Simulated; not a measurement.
What r²SCAN and CCSD(T) cost for CH4BISi

CH4BISi (SMILES [SiH2]=CBI) has 8 atoms, and is taken here as neutral and with spin multiplicity 1. A run at the CCSD(T)/def2-SVP level (92 basis functions) finished in 20 s, on 1 thread of an Intel Xeon at 2.5 GHz (Skylake/Cascade Lake).

Neighbour distances include: B–I 2.16 Å, Si–C 1.73 Å, B–C 1.51 Å, Si–H 1.48 to 1.49 Å. Single points, computed with an electronic-structure code. Settings: core potential. Each run used 1 thread of an Intel Xeon at 2.5 GHz (Skylake/Cascade Lake).

Method   Basis                       Energy (hartree)  Correlation energy (hartree)  Wall time  Notes
MP2      def2-TZVPP (210 functions)  −651.36690        −0.87883                      22 s       11 frozen orbitals
CCSD(T)  def2-SVP (92 functions)     −650.79742        −0.49085                      20 s       11 frozen orbitals

No cost ratio is given, since the runs differ in settings.

Another geometry was used too. Neighbour distances include: B–I 2.13 Å, Si–C 1.78 Å, B–C 1.50 Å, Si–H 1.46 Å. Single point, run with an electronic-structure code. Settings: def2-SVP (92 functions); no search from other starts; core potential. r²SCAN-D4 took 4.2 s on 1 thread of an Intel Xeon at 2.5 GHz (Skylake/Cascade Lake). Result: energy −652.43679 hartree.

The CCSD(T)/def2-SVP run was launched with:
    dft run input.yaml --threads 1 --pin off --max-ram 2610MiB --events-out events.jsonl --progress --plain --runs-dir runs

Times are wall-clock times, each measured once on a shared host, where other jobs can slow it. The times of the program are those of a development build of December 2026. Unless noted, its times include a search for a lower state from other starts. Results belong to these settings; their convergence is not shown here.
